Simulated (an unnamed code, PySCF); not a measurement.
Timings for C3H3: r²SCAN, CCSD(T) and more

C3H3 (SMILES [C-]1=CC1) has 6 atoms, and is taken here with a charge of −1 and with spin multiplicity 1. A run at the CCSD(T)/def2-TZVPPD level (162 basis functions) needed 29 s in the unnamed code, on 2 threads of an Intel Xeon at 2.5 GHz (Skylake/Cascade Lake).

Neighbour distances: C–C 1.33 to 1.58 Å, C–H 1.09 to 1.11 Å. Single points, computed with the unnamed code. Each one ran with 2 threads of an Intel Xeon at 2.5 GHz (Skylake/Cascade Lake).

Method     Basis                     Energy (hartree)  Wall time  Notes
r²SCAN-D4  def2-SVPD (84 functions)  −115.83138        1.7 s      no search from other starts
HF         STO-3G (18 functions)     −113.61711        0.23 s

No ratio is drawn from the two times, since the runs differ in settings.

Another geometry was used too. Neighbour distances: C–C 1.33 to 1.60 Å, C–H 1.10 to 1.11 Å. Single point with fields on a grid, computed with PySCF 2.14.0 (with in-house routines). Settings: ma-def2-TZVP (123 functions); density fitting; PBE0-D3(BJ). Result: energy −115.88981 hartree, HOMO–LUMO gap 3.83 eV.

The highest filled level lies above zero in at least one run, where the extra charge is then held only by the finite basis.

Another geometry was used too. Neighbour distances: C–C 1.34 to 1.62 Å, C–H 1.10 to 1.12 Å. Single point, run with the unnamed code. Settings: def2-TZVPPD (162 functions). CCSD(T) (3 frozen orbitals) took 29 s on 2 threads of an Intel Xeon at 2.5 GHz (Skylake/Cascade Lake). Result: energy −115.77295 hartree, correlation energy −0.54342 hartree.

The CCSD(T)/def2-TZVPPD run was launched with:
    dft run input.yaml --threads 2 --pin off --max-ram 4350MiB --events-out events.jsonl --progress --plain --runs-dir runs

Times are wall-clock times, each measured once on a host shared with other jobs, which makes it rough. The unnamed code was a development build of December 2026, and later builds may differ in speed. Unless noted, its times include a search for a lower state from other starts. Results belong to these settings; their convergence is not shown here.
